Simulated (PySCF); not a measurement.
# Timings for GaGeAsH8O: PBE, B3LYP and more

GaGeAsH8O (SMILES [GeH3][O][GaH2-][AsH3+]) has 12 atoms, and is taken here as neutral and with spin multiplicity 1. An NMR calculation at the B3LYP/pcSseg-1 level (180 basis functions) needed 28 s in PySCF, on 1 thread of an Arm Neoverse V1.

Neighbour distances include: Ga–As 2.65 Å, Ge–O 1.76 Å, Ga–O 1.83 Å, As–H 1.51 to 1.52 Å. NMR calculations, computed with PySCF 2.14.0 (with in-house routines). Settings: pcSseg-1 (180 functions); density fitting.

| Method | Mean H shielding (ppm) | HOMO–LUMO gap (eV) | Wall time | Hardware |
| --- | --- | --- | --- | --- |
| OPBE | 26.69 | 5.01 | 34 s | 1 thread, Arm Neoverse V1 |
| PBE | 26.52 | 4.86 | 36 s | 1 thread, Arm Neoverse V1 |
| B3LYP | 26.91 | 6.62 | 28 s | 1 thread, Arm Neoverse V1 |
| PBE0 | 26.77 | 7.10 | 28 s | 1 thread, Arm Neoverse V2 |

On like hardware and at like settings, B3LYP took about 0.77 times as long as PBE. A ratio under one can come from fewer iterations or a quieter host. No ratio to PBE is drawn for PBE0, since the runs differ in hardware.

Times are wall-clock times, each measured once on a host shared with other jobs, which makes it rough. Results belong to these settings; their convergence is not shown here.
